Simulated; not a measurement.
# TiCu2 at 2 levels of theory: results, times and hardware

The system is a crystal of composition TiCu2. A run at the r²SCAN level (6 atoms, 8×8×8 k mesh) needed 4.7 min, on 2 threads of an Intel Xeon at 2.5 GHz (Skylake/Cascade Lake). Every run below took under five minutes.

Cell: 6 atoms, space group Cmcm, edges of 4.571, 4.571 and 4.375 Å, angles of 90°, 90° and 59.3°, 13.10 Å³ per atom. Single points with forces, stress and populations, computed with an electronic-structure code. Settings: spin-polarised.
- PBE (plane waves to 420 eV with PAW; 4×4×4 mesh): 27 s on 1 thread of an Arm Neoverse V1; no gap, pressure 4.2 GPa, largest force 0.051 eV/Å, net moment 0.73 μB
- r²SCAN (plane waves to 500 eV with PAW; 8×8×8 mesh; also Bader charges and fields on a grid): 4.7 min on 2 threads of an Intel Xeon at 2.5 GHz (Skylake/Cascade Lake); no gap, pressure 0.0 GPa, largest force 0.017 eV/Å, net moment 0.99 μB

No ratio is drawn from the two times, since the runs differ in hardware and settings.

The r²SCAN run was launched with `dft run input.yaml --threads 2 --pin off --max-ram 4096MiB --backend cpu --events-out ev --progress --plain --runs-dir out`.

Each time is the wall time of a single run on a shared host, where other jobs can slow it. The times of the program are those of a development build of December 2026. With spin, its times can include a search for a lower state. Results belong to these settings; their convergence is not shown here.
